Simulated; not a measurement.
# The cost of calculations on B2Cl4

B2Cl4 has 6 atoms, and is taken here as neutral and with spin multiplicity 1. A run at the r²SCAN-D4/def2-SVP level (100 basis functions) finished in 6.9 s, on 1 thread of an AMD EPYC (Zen 3).

Neighbour distances: B–Cl 1.58 to 1.73 Å. No bond of normal length joins BCl and BCl3, which come within 2.99 Å. Single points, run with an electronic-structure code. Each run used 1 thread of an AMD EPYC (Zen 3).
- r²SCAN-D4 (def2-SVP, 100 functions; no search from other starts): 6.9 s; energy −1889.77900 hartree
- HF (STO-3G, 46 functions): 1.6 s; energy −1867.04923 hartree

No cost ratio is given, since the runs differ in settings.

The r²SCAN-D4/def2-SVP run was launched with `dft run input.yaml --threads 1 --pin off --max-ram 2610MiB --events-out events.jsonl --progress --plain --runs-dir runs`.

Each time is the wall time of a single run on a host shared with other jobs, which makes it rough. The program was a development build of December 2026, and later builds may differ in speed. Unless noted, its times include a search for a lower state from other starts. Results belong to these settings; their convergence is not shown here.
